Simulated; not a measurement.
# Timings for C2H7GaSe: PBE, CCSD(T) and more

C2H7GaSe (SMILES C[CH2][GaH][SeH]) has 11 atoms, and is taken here as neutral and with spin multiplicity 1. A run at the CCSD(T)/def2-TZVPP level (256 basis functions) finished in 4.4 min, on 4 threads of an Arm Neoverse V2. Every run below took under five minutes.

Neighbour distances include: Ga–Se 2.33 Å, Ga–C 1.97 Å, C–C 1.52 Å, Se–H 1.47 Å. Single points, run with an electronic-structure code. Hardware for each run: 4 threads of an Arm Neoverse V2.

| Method | Basis | Energy (hartree) | Correlation energy (hartree) | HOMO–LUMO gap (eV) | Dipole (D) | Wall time | Notes |
| --- | --- | --- | --- | --- | --- | --- | --- |
| PBE-D4 | def2-TZVPP (256 functions) | −4406.13378 | – | 4.16 | 1.89 | 3.0 s | also forces |
| r²SCAN-D4 | def2-TZVPP (256 functions) | −4406.82747 | – | 4.66 | 2.00 | 6.0 s | also forces |
| B3LYP-D4 | def2-TZVPP (256 functions) | −4407.00659 | – | 5.51 | 1.93 | 6.5 s | also forces |
| PBE0-D4 | def2-TZVPP (256 functions) | −4406.26781 | – | 5.99 | – | 4.1 s |  |
| ωB97X-V | def2-TZVPP (256 functions) | −4406.47758 | – | 10.13 | – | 9.5 s |  |
| B2PLYP | def2-TZVPP (256 functions) | −4406.07301 | – | – | – | 7.0 s | 20 frozen orbitals |
| MP2 | def2-QZVPP (502 functions) | −4404.49677 | −1.43608 | – | – | 27 s | 20 frozen orbitals |
| CCSD(T) | def2-TZVPP (256 functions) | −4403.89898 | −0.92948 | – | – | 4.4 min | 20 frozen orbitals |

With matching settings and hardware, r²SCAN-D4/def2-TZVPP took about 2.0 times as long as PBE-D4/def2-TZVPP, and B3LYP-D4/def2-TZVPP about 2.2 times. No ratio to PBE-D4/def2-TZVPP is drawn for the other higher levels, since the runs differ in settings.

The CCSD(T)/def2-TZVPP run was launched with `dft run in.yaml --threads 4 --pin off --events-out ev --progress --plain --max-ram 10444MiB`.

Each time is the wall time of a single run on a host shared with other jobs, which makes it rough. The program was a development build of December 2026, and later builds may differ in speed. Unless noted, its times include a search for a lower state from other starts. The results hold for the settings shown, and need not be converged.
